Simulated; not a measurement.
# What LDA and CCSD(T) cost for CH7NOSi

CH7NOSi (SMILES NCO[SiH3]) has 11 atoms, and is taken here as neutral and with spin multiplicity 1. A run at the CCSD(T)/def2-TZVPP level (233 basis functions) finished in 7.1 min, on 2 threads of an Arm Neoverse V2. Every run below took under ten minutes.

Neighbour distances include: Si–O 1.64 Å, C–O 1.43 Å, C–N 1.42 Å, Si–H 1.48 to 1.49 Å. Single points, run with an electronic-structure code. Each one ran with 2 threads of an Arm Neoverse V2.

| Method | Basis | Energy (hartree) | Correlation energy (hartree) | HOMO–LUMO gap (eV) | Dipole (D) | Wall time | Notes |
| --- | --- | --- | --- | --- | --- | --- | --- |
| LDA | def2-TZVPP (233 functions) | −459.33728 | – | 5.59 | – | 1.4 s |  |
| revPBE-D4 | def2-TZVPP (233 functions) | −461.79377 | – | 5.77 | – | 2.4 s |  |
| B97M-V | def2-TZVPP (233 functions) | −461.78355 | – | 6.37 | – | 11 s |  |
| r²SCAN-D4 | def2-TZVPP (233 functions) | −461.77138 | – | 6.49 | 0.27 | 6.0 s | also forces |
| CAM-B3LYP-D4 | def2-TZVPP (233 functions) | −461.83557 | – | 10.44 | – | 3.8 s |  |
| HSE06-D4 | def2-TZVPP (233 functions) | −461.56187 | – | 7.28 | – | 3.8 s |  |
| PBE0-D4 | def2-TZVPP (233 functions) | −461.57790 | – | 8.06 | – | 3.3 s |  |
| PBE-QIDH | def2-TZVPP (233 functions) | −461.46718 | – | – | – | 6.5 s | 8 frozen orbitals |
| MP2 | def2-QZVPP (451 functions) | −461.12847 | −0.80789 | – | – | 26 s | 8 frozen orbitals |
| RPA@PBE | def2-TZVPP (233 functions) | −461.50464 | −1.25409 | – | – | 6.5 s | 8 frozen orbitals |
| CCSD(T) | def2-TZVPP (233 functions) | −461.12354 | −0.82082 | – | – | 7.1 min | 8 frozen orbitals |

With matching settings and hardware, PBE-QIDH/def2-TZVPP took about 4.5 times as long as LDA/def2-TZVPP, RPA@PBE/def2-TZVPP about 4.5 times and CCSD(T)/def2-TZVPP about 290 times. No ratio to LDA/def2-TZVPP is drawn for r²SCAN-D4/def2-TZVPP or MP2/def2-QZVPP, since the runs differ in settings.

The CCSD(T)/def2-TZVPP run was launched with `dft run in.yaml --threads 2 --pin off --events-out ev --progress --plain --max-ram 4352MiB`.

Times are wall-clock times, each measured once on a host shared with other jobs, which makes it rough. The program was a development build of December 2026, and later builds may differ in speed. Unless noted, its times include a search for a lower state from other starts. Results belong to these settings; their convergence is not shown here.
